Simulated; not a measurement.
# CH7AlOSi: results and run times by method

CH7AlOSi (SMILES [AlH2][O]C[SiH3]) has 11 atoms, and is taken here as neutral and with spin multiplicity 1. A run at the CCSD(T)/def2-TZVPP level (244 basis functions) finished in 9.1 min, on 2 threads of an Arm Neoverse V1.

Neighbour distances include: Al–O 1.69 Å, Si–C 1.89 Å, C–O 1.41 Å, Si–H 1.49 Å. Single points, computed with an electronic-structure code. Each run used 2 threads of an Arm Neoverse V1.

| Method | Basis | Energy (hartree) | Correlation energy (hartree) | HOMO–LUMO gap (eV) | Dipole (D) | Wall time | Notes |
| --- | --- | --- | --- | --- | --- | --- | --- |
| BLYP-D4 | def2-TZVPP (244 functions) | −649.51619 | – | 4.52 | – | 3.4 s |  |
| revPBE-D4 | def2-TZVPP (244 functions) | −649.40619 | – | 4.55 | – | 3.4 s |  |
| B97M-V | def2-TZVPP (244 functions) | −649.39066 | – | 4.99 | – | 16 s |  |
| r²SCAN-D4 | def2-TZVPP (244 functions) | −649.42158 | – | 5.11 | 0.93 | 8.0 s | also forces |
| HSE06-D4 | def2-TZVPP (244 functions) | −649.15183 | – | 5.83 | – | 5.5 s |  |
| PBE0-D4 | def2-TZVPP (244 functions) | −649.17148 | – | 6.60 | – | 4.9 s |  |
| r²SCANh-D4 | def2-TZVPP (244 functions) | −649.41221 | – | 5.87 | – | 8.5 s |  |
| B2PLYP | def2-TZVPP (244 functions) | −649.21324 | – | – | – | 8.5 s | 12 frozen orbitals |
| MP2 | def2-QZVPP (464 functions) | −648.43355 | −0.66620 | – | – | 33 s | 12 frozen orbitals |
| RPA@PBE | def2-TZVPP (244 functions) | −648.78238 | −1.09407 | – | – | 8.0 s | 12 frozen orbitals |
| CCSD(T) | def2-TZVPP (244 functions) | −648.43772 | −0.69267 | – | – | 9.1 min | 12 frozen orbitals |

At the same numerical settings on the same kind of machine, B2PLYP/def2-TZVPP took about 2.5 times as long as BLYP-D4/def2-TZVPP, RPA@PBE/def2-TZVPP about 2.4 times and CCSD(T)/def2-TZVPP about 160 times. No ratio to BLYP-D4/def2-TZVPP is drawn for r²SCAN-D4/def2-TZVPP or MP2/def2-QZVPP, since the runs differ in settings.

The CCSD(T)/def2-TZVPP run was launched with `dft run in.yaml --threads 2 --pin off --events-out ev --progress --plain --max-ram 4352MiB`.

Each time is the wall time of a single run on a shared host, where other jobs can slow it. The program was a development build of December 2026, and later builds may differ in speed. Unless noted, its times include a search for a lower state from other starts. Results belong to these settings; their convergence is not shown here.
